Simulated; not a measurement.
The cost of calculations on Si2H3BrF2

Si2H3BrF2 (SMILES F[SiH2][SiH](F)Br) has 8 atoms, and is taken here as neutral and with spin multiplicity 1. A run at the CCSD(T)/def2-TZVPP level (236 basis functions) took 52 s, on 4 threads of an AMD EPYC 9R45 (Zen 5). Every run below took under a minute.

Neighbour distances: Si–Br 2.21 Å, Si–Si 2.35 Å, Si–F 1.60 Å, Si–H 1.48 Å. Single points, computed with an electronic-structure code. Each one ran with 4 threads of an AMD EPYC 9R45 (Zen 5).

Method     Basis                       Energy (hartree)  Correlation energy (hartree)  HOMO–LUMO gap (eV)  Dipole (D)  Wall time  Notes
LDA        def2-TZVPP (236 functions)  −3347.74764       –                             4.64                –           0.50 s
BLYP-D4    def2-TZVPP (236 functions)  −3354.92754       –                             4.87                –           0.75 s
B97M-V     def2-TZVPP (236 functions)  −3354.22741       –                             5.32                –           3.0 s
r²SCAN-D4  def2-TZVPP (236 functions)  −3354.76461       –                             5.40                1.03        1.6 s      also forces
BHLYP-D4   def2-TZVPP (236 functions)  −3354.84658       –                             8.95                –           1.2 s
HSE06-D4   def2-TZVPP (236 functions)  −3354.16636       –                             6.11                –           1.4 s
PBE0-D4    def2-TZVPP (236 functions)  −3354.18345       –                             6.89                –           1.2 s
B2PLYP     def2-TZVPP (236 functions)  −3354.18409       –                             –                   –           1.9 s      21 frozen orbitals
MP2        def2-QZVPP (433 functions)  −3352.67040       −1.39405                      –                   –           7.0 s      21 frozen orbitals
RPA@PBE    def2-TZVPP (236 functions)  −3352.70836       −1.58626                      –                   –           1.6 s      21 frozen orbitals
CCSD(T)    def2-TZVPP (236 functions)  −3352.27062       −1.07181                      –                   –           52 s       21 frozen orbitals

With matching settings and hardware, B2PLYP/def2-TZVPP took about 0.65 times as long as B97M-V/def2-TZVPP, RPA@PBE/def2-TZVPP about 0.55 times and CCSD(T)/def2-TZVPP about 17 times. A ratio under one can come from fewer iterations or a quieter host. No ratio to B97M-V/def2-TZVPP is drawn for MP2/def2-QZVPP, since the runs differ in settings.

The CCSD(T)/def2-TZVPP run was launched with:
    dft run in.yaml --threads 4 --pin off --events-out ev --progress --plain --max-ram 10444MiB

Times are wall-clock times, each measured once on a host shared with other jobs, which makes it rough. The times of the program are those of a development build of December 2026. Unless noted, its times include a search for a lower state from other starts. The results hold for the settings shown, and need not be converged.
